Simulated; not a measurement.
The cost of calculations on C5H7NS

C5H7NS (SMILES Cc1cc(S)c[nH]1) has 14 atoms, and is taken here as neutral and with spin multiplicity 1. A run at the CCSD(T)/def2-SVP level (137 basis functions) took 59 s, on 2 threads of an Intel Xeon at 2.5 GHz (Skylake/Cascade Lake).

Neighbour distances include: C–S 1.77 Å, C–N 1.37 to 1.38 Å, C–C 1.38 to 1.49 Å, S–H 1.36 Å. Single points, computed with an electronic-structure code. Each run used 2 threads of an Intel Xeon at 2.5 GHz (Skylake/Cascade Lake).

Method   Basis                       Energy (hartree)  Correlation energy (hartree)  Wall time  Notes
MP2      def2-TZVPP (326 functions)  −646.67775        −1.19351                      35 s       11 frozen orbitals
CCSD(T)  def2-SVP (137 functions)    −646.13366        −1.05934                      59 s       11 frozen orbitals

No cost ratio is given, since the runs differ in settings.

Another geometry was used too. Neighbour distances include: C–S 1.76 Å, C–N 1.36 Å, C–C 1.37 to 1.49 Å, S–H 1.33 Å. Single point, run with an electronic-structure code. Settings: def2-SVP (137 functions); no search from other starts. r²SCAN-D4 took 5.1 s on 2 threads of an Intel Xeon at 2.5 GHz (Skylake/Cascade Lake). Result: energy −647.20278 hartree, HOMO–LUMO gap 4.92 eV.

The CCSD(T)/def2-SVP run was launched with:
    dft run input.yaml --threads 2 --pin off --max-ram 5220MiB --events-out events.jsonl --progress --plain --runs-dir runs

Times are wall-clock times, each measured once on a shared host, where other jobs can slow it. The times of the program are those of a development build of December 2026. Unless noted, its times include a search for a lower state from other starts. Results belong to these settings; their convergence is not shown here.
